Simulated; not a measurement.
The cost of calculations on CH4NNaSi

CH4NNaSi (SMILES C[Si](=N)[Na]) has 8 atoms, and is taken here as neutral and with spin multiplicity 1. A run at the r²SCAN-D4/def2-SVP level (81 basis functions) needed 1.7 s, on 2 threads of an Arm Neoverse V1.

Neighbour distances include: Na–Si 2.73 Å, Si–N 1.63 Å, Si–C 1.91 Å, N–H 1.01 Å. Single points, run with an electronic-structure code. Each one ran with 2 threads of an Arm Neoverse V1.

Method     Basis                    Energy (hartree)  Wall time  Notes
r²SCAN-D4  def2-SVP (81 functions)  −546.68721        1.7 s      no search from other starts
HF         STO-3G (32 functions)    −538.82201        0.12 s

No cost ratio is given, since the runs differ in settings.

The r²SCAN-D4/def2-SVP run was launched with:
    dft run input.yaml --threads 2 --pin off --max-ram 4350MiB --events-out events.jsonl --progress --plain --runs-dir runs

Times are wall-clock times, each measured once on a shared host, where other jobs can slow it. The times of the program are those of a development build of December 2026. Unless noted, its times include a search for a lower state from other starts. Results belong to these settings; their convergence is not shown here.
